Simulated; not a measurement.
# What PBE and PBE0 cost for Ga5P4I3

Ga5P4I3 has 12 atoms, and is taken here as neutral and with spin multiplicity 1. A run at the PBE0-D4/def2-SVP level (310 basis functions) needed 25 s, on 4 threads of an Intel Xeon at 2.8 GHz, building on an earlier run.

Neighbour distances: Ga–I 2.51 to 3.02 Å, Ga–Ga 2.81 to 2.88 Å, Ga–P 2.20 to 2.43 Å. Single points, run with an electronic-structure code. Settings: no search from other starts. Hardware for each run: 4 threads of an Intel Xeon at 2.8 GHz.
- PBE-D4 (def2-SVP, 310 functions; core potential; started from an earlier run; also forces): 9.5 s; energy −11879.46606 hartree, HOMO–LUMO gap 1.53 eV, dipole 3.28 D
- r²SCAN-D4 (def2-SVP, 310 functions; core potential; started from an earlier run): 20 s; energy −11881.76372 hartree, HOMO–LUMO gap 1.79 eV
- HF (STO-3G, 207 functions): 24 s; energy −31404.54302 hartree, HOMO–LUMO gap 6.81 eV
- PBE0-D4 (def2-SVP, 310 functions; core potential; started from an earlier run): 25 s; energy −11879.83815 hartree, HOMO–LUMO gap 2.94 eV

No ratio to PBE-D4/def2-SVP is drawn for r²SCAN-D4/def2-SVP or PBE0-D4/def2-SVP, since the runs differ in settings.

The PBE0-D4/def2-SVP run was launched with `dft run in.yaml --threads 4 --pin off --events-out ev --progress --plain --max-ram 6963MiB`.

Times are wall-clock times, each measured once on a host shared with other jobs, which makes it rough. The program was a development build of December 2026, and later builds may differ in speed. Results belong to these settings; their convergence is not shown here.
